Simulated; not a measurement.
# The cost of calculations on GaBN

GaBN has 3 atoms, and is taken here as neutral and with spin multiplicity 4, which need not be its ground state. A run at the CCSDT(Q)/cc-pVDZ level (55 basis functions) finished in 2.8 min, on 1 thread of an Arm Neoverse V1. Every run below took under five minutes.

Neighbour distances: Ga–N 1.80 Å, Ga–B 1.91 Å. Single points, run with an electronic-structure code.

| Method | Basis | Energy (hartree) | Correlation energy (hartree) | Dipole (D) | Wall time | Hardware | Notes |
| --- | --- | --- | --- | --- | --- | --- | --- |
| LDA | cc-pVDZ (55 functions) | −2000.37715 | – | – | 5.5 s | 1 thread, Arm Neoverse V1 | unrestricted |
| PBE | cc-pVDZ (55 functions) | −2003.75273 | – | – | 12 s | 1 thread, Arm Neoverse V1 | unrestricted |
| B97M-V | cc-pVDZ (55 functions) | −2003.77310 | – | – | 59 s | 1 thread, Arm Neoverse V1 | unrestricted |
| r²SCAN | cc-pVDZ (55 functions) | −2004.09264 | – | 1.85 | 40 s | 1 thread, Arm Neoverse V1 | unrestricted; also forces |
| HF | cc-pVDZ (55 functions) | −2002.13119 | – | – | 7.0 s | 1 thread, Arm Neoverse V1 | unrestricted |
| B3LYP | cc-pVDZ (55 functions) | −2004.18982 | – | – | 3.8 s | 1 thread, Arm Neoverse V1 | unrestricted |
| PBE0 | cc-pVDZ (55 functions) | −2003.78640 | – | 1.98 | 15 s | 1 thread, Arm Neoverse V1 | unrestricted; also forces |
| ωB97M-V | cc-pVDZ (55 functions) | −2003.99662 | – | 2.75 | 34 s | 1 thread, Arm Neoverse V1 | unrestricted; also forces |
| B2PLYP | cc-pVDZ (55 functions) | −2003.63510 | – | – | 28 s | 1 thread, Arm Neoverse V1 | 16 frozen orbitals; unrestricted |
| RPA@PBE | cc-pVDZ (55 functions) | −2002.49030 | −0.44650 | – | 15 s | 1 thread, Arm Neoverse V1 | 16 frozen orbitals; unrestricted |
| CCSD(T) | cc-pVDZ (55 functions) | −2002.37508 | −0.24389 | – | 45 s | 1 thread, Arm Neoverse V1 | 16 frozen orbitals; unrestricted; also forces |
| CCSD(T) | def2-TZVPP (110 functions) | −2002.48241 | −0.33513 | – | 22 s | 1 × NVIDIA H100 + 2 threads, AMD EPYC 7R13 (Zen 3) | 16 frozen orbitals; restricted open-shell |
| CCSDT(Q) | cc-pVDZ (55 functions) | −2002.39205 | −0.29989 | – | 2.8 min | 1 thread, Arm Neoverse V1 | 16 frozen orbitals; restricted open-shell |

No ratio to PBE/cc-pVDZ is drawn for the higher levels, because of different hardware or settings or searches for a lower state. ⟨S²⟩ of the unrestricted determinant reaches 4.61, against 3.75 for a pure spin state. The T1 diagnostic reaches 0.090, so coupled cluster is less dependable here than usual.

The CCSDT(Q)/cc-pVDZ run was launched with `dft run in.yaml --threads 1 --pin off --events-out ev --progress --plain --max-ram 2393MiB`.

Times are wall-clock times, each measured once on a host shared with other jobs, which makes it rough. Other jobs may have used the GPU too. The times of the program are those of a development build of December 2026. Unless noted, its times include a search for a lower state from other starts. Results belong to these settings; their convergence is not shown here.
